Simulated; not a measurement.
# Timings for C5H7NO2: r²SCAN, CCSD(T) and more

C5H7NO2 (SMILES COc1ocnc1C) has 15 atoms, and is taken here as neutral and with spin multiplicity 1. A run at the CCSD(T)/def2-SVP level (147 basis functions) finished in 1.8 min, on 2 threads of an Intel Xeon at 2.5 GHz (Skylake/Cascade Lake). Every run below took under five minutes.

Neighbour distances: C–O 1.33 to 1.42 Å, C–N 1.29 to 1.39 Å, C–C 1.37 to 1.49 Å, C–H 1.09 to 1.10 Å. Single points, computed with an electronic-structure code. Hardware for each run: 2 threads of an Intel Xeon at 2.5 GHz (Skylake/Cascade Lake).
- MP2 (def2-TZVPP, 346 functions; 8 frozen orbitals): 41 s; energy −399.18387 hartree, correlation energy −1.47869 hartree
- CCSD(T) (def2-SVP, 147 functions; 8 frozen orbitals): 1.8 min; energy −398.53534 hartree, correlation energy −1.28729 hartree

No cost ratio is given, since the runs differ in settings.

Another geometry was used too. Neighbour distances: C–O 1.35 to 1.41 Å, C–N 1.29 to 1.37 Å, C–C 1.37 to 1.49 Å, C–H 1.07 to 1.09 Å. Single point, run with an electronic-structure code. Settings: def2-SVP (147 functions); no search from other starts. r²SCAN-D4 took 6.0 s on 2 threads of an Intel Xeon at 2.5 GHz (Skylake/Cascade Lake). Result: energy −399.39594 hartree, HOMO–LUMO gap 4.79 eV.

The CCSD(T)/def2-SVP run was launched with `dft run input.yaml --threads 2 --pin off --max-ram 5220MiB --events-out events.jsonl --progress --plain --runs-dir runs`.

Each time is the wall time of a single run on a shared host, where other jobs can slow it. The times of the program are those of a development build of December 2026. Unless noted, its times include a search for a lower state from other starts. Results belong to these settings; their convergence is not shown here.
